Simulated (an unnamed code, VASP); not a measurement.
# Zn8GeSi7P16 at 2 levels of theory: results, times and hardware

The system is a periodic cell of composition Zn8GeSi7P16. A run at the HSE06 level (64 atoms, 1×1×1 k mesh) needed 10 min in VASP, on one NVIDIA H100 GPU and 4 MPI ranks on an AMD EPYC 7R13 (Zen 3).

Cell: 64 atoms, edges of 10.724, 10.726 and 10.476 Å, angles of 90°, 18.83 Å³ per atom. Single point with forces and stress, run with VASP 6.6.1. Settings: plane waves to 410 eV with PAW (Ge_d, P, Si, Zn); a 1×1×1 k mesh; no spin polarisation. HSE06 (PRECFOCK = Fast) took 10 min on one NVIDIA H100 GPU and 4 MPI ranks on an AMD EPYC 7R13 (Zen 3). Result: gap 1.99 eV, pressure 1.9 GPa, largest force 0.542 eV/Å.

The forces show that the atoms are well away from equilibrium. The time of HSE06 includes a first step with PBE, which took 2.4 min. A busy host probably lengthened the run of HSE06.

Starting cell: 64 atoms, edges of 10.722, 10.722 and 10.477 Å, angles of 90°, 18.82 Å³ per atom. Relaxation of the atoms and part of the cell, computed with the unnamed code. Further output: populations. Settings: plane waves to 420 eV with PAW; a 1×1×1 shifted k mesh; no spin polarisation; symmetry off; PBEsol. Result: relaxed volume 18.83 Å³/atom, gap 1.74 eV.

Each step of the HSE06 run was launched with `mpirun -np 4 vasp_gam > vasp.out`.

Each time is the wall time of a single run on a host shared with other jobs, which makes it rough. Other jobs may have used the GPU too. The unnamed code was a development build of December 2026. Gaps are read on the k mesh, which can miss the band edges. The results hold for the settings shown, and need not be converged.
